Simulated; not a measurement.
# The cost of calculations on Mg32PSe31

The system is a supercell of composition Mg32PSe31 with a charge of −1 per cell. A relaxation of the atoms at the HSE06 level (64 atoms, 1×1×1 shifted k mesh) needed 31 s, on one NVIDIA GB200 GPU and 8 threads of an Arm Neoverse V2. Every run below took under a minute.

Starting cell: 64 atoms, edges of 10.899 Å, angles of 90°, 20.23 Å³ per atom. Relaxation of the atoms, run with an electronic-structure code. Further output: populations and analysis of states. Settings: plane waves to 420 eV with PAW; a 1×1×1 shifted k mesh; no spin polarisation; symmetry off. HSE06 took 31 s on one NVIDIA GB200 GPU and 8 threads of an Arm Neoverse V2. Result: gap 3.21 eV.

Starting cell: 64 atoms, edges of 10.899 Å, angles of 90°, 20.23 Å³ per atom. Its atoms' positions may differ from those above. Relaxation of the atoms, computed with an electronic-structure code. Further output: populations. Settings: plane waves to 420 eV with PAW; a 1×1×1 shifted k mesh; no spin polarisation; symmetry off. PBEsol took 6.4 s on one NVIDIA GB300 GPU and 8 threads of an Arm Neoverse V2. Result: gap 2.29 eV.

The HSE06 run was launched with `dft run in.yaml --threads 8 --pin off --max-ram 118750MiB --runs-dir r --events-out ev --progress --plain --backend cuda --devices 0, --max-vram 170GiB`.

Times are wall-clock times, each measured once on a host shared with other jobs, which makes it rough. Other jobs may have used the GPU too. The program was a development build of December 2026, and later builds may differ in speed. Gaps lie between the cell's highest filled and lowest empty level on the k mesh. The results hold for the settings shown, and need not be converged.
